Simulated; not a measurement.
# What PBEsol and LC-ωPBE cost for C2H8FNSi

C2H8FNSi has 13 atoms, and is taken here with a charge of −1 and with spin multiplicity 2. A run at the LC-ωPBE/cc-pVDZ level (114 basis functions) took 12 s, on 4 threads of an Arm Neoverse V1. Every run below took under a minute.

Neighbour distances include: Si–F 1.61 Å, Si–N 1.70 Å, Si–C 1.85 Å, C–N 1.45 Å. Single point with forces, computed with an electronic-structure code. Settings: cc-pVDZ (114 functions); unrestricted. LC-ωPBE took 12 s on 4 threads of an Arm Neoverse V1. Result: energy −524.84179 hartree.

Another geometry was used too. Neighbour distances include: Si–F 2.01 Å, Si–N 2.12 Å, Si–C 2.32 Å, C–N 1.81 Å. No bond of normal length joins its 8 pieces, which come within 1.36 Å. The geometry need not be a minimum. Single point with forces, run with an electronic-structure code. Settings: def2-TZVP (209 functions); restricted open-shell. PBEsol took 9.5 s on 4 threads of an Arm Neoverse V1. Result: energy −523.12755 hartree.

The LC-ωPBE/cc-pVDZ run was launched with `dft run in.yaml --threads 4 --pin off --events-out ev --progress --plain --max-ram 10444MiB`.

Times are wall-clock times, each measured once on a host shared with other jobs, which makes it rough. The times of the program are those of a development build of December 2026. Unless noted, its times include a search for a lower state from other starts. The results hold for the settings shown, and need not be converged.
